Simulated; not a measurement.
# CHGaO2: results and run times by method

CHGaO2 (SMILES C1=[O+][Ga-2]=[O+]1) has 5 atoms, and is taken here as neutral and with spin multiplicity 3, which need not be its ground state. A run at the PBE0/def2-TZVPD level (180 basis functions) finished in 25 s, on 1 thread of an Intel Xeon at 2.5 GHz (Skylake/Cascade Lake). Every run below took under a minute.

Neighbour distances: Ga–O 2.19 Å, C–O 1.27 Å, C–H 1.12 Å. Single point, computed with an electronic-structure code. Settings: def2-TZVPD (180 functions); unrestricted. PBE0 took 25 s on 1 thread of an Intel Xeon at 2.5 GHz (Skylake/Cascade Lake). Result: energy −2113.56927 hartree.

Another geometry was used too. Neighbour distances: Ga–O 2.20 Å, C–O 1.25 Å, C–H 1.11 Å. Single point, computed with an electronic-structure code. Settings: def2-SVP (79 functions); unrestricted; no search from other starts. r²SCAN-D4 took 5.7 s on 1 thread of an Intel Xeon at 2.5 GHz (Skylake/Cascade Lake). Result: energy −2113.45699 hartree.

The PBE0/def2-TZVPD run was launched with `dft run input.yaml --threads 1 --pin off --max-ram 2610MiB --events-out events.jsonl --progress --plain --runs-dir runs`.

Times are wall-clock times, each measured once on a host shared with other jobs, which makes it rough. The times of the program are those of a development build of December 2026. Unless noted, its times include a search for a lower state from other starts. The results hold for the settings shown, and need not be converged.
